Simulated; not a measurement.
Ti2TeS at 2 levels of theory: results, times and hardware

The system is a crystal of composition Ti2TeS. A run at the r²SCAN level (4 atoms, 12×12×6 k mesh) took 21 s, on 1 thread of an Intel Xeon 6975P-C (Granite Rapids). Every run below took under a minute.

Cell: 4 atoms, space group P-6m2, edges of 3.460, 3.460 and 6.930 Å, angles of 90°, 90° and 120°, 17.97 Å³ per atom. Single points with forces and stress, run with an electronic-structure code. Settings: a 12×12×6 k mesh; no spin polarisation. Hardware for each run: 1 thread of an Intel Xeon 6975P-C (Granite Rapids).

Method  Basis        Gap (eV)  Pressure (GPa)  Largest force (eV/Å)  Wall time  Notes
PBE     PAW, 420 eV  none      0.0             0.002                 53 s       also bands on a path, DOS, Bader charges, populations and fields on a grid
r²SCAN  PAW, 500 eV  none      −0.6            0.067                 21 s

No ratio is drawn from the two times, since the runs differ in settings.

The r²SCAN run was launched with:
    dft run input.yaml --threads 1 --pin off --max-ram 2560MiB --backend cpu --events-out ev --progress --plain --runs-dir out

Each time is the wall time of a single run on a shared host, where other jobs can slow it. The program was a development build of December 2026, and later builds may differ in speed. Results belong to these settings; their convergence is not shown here.
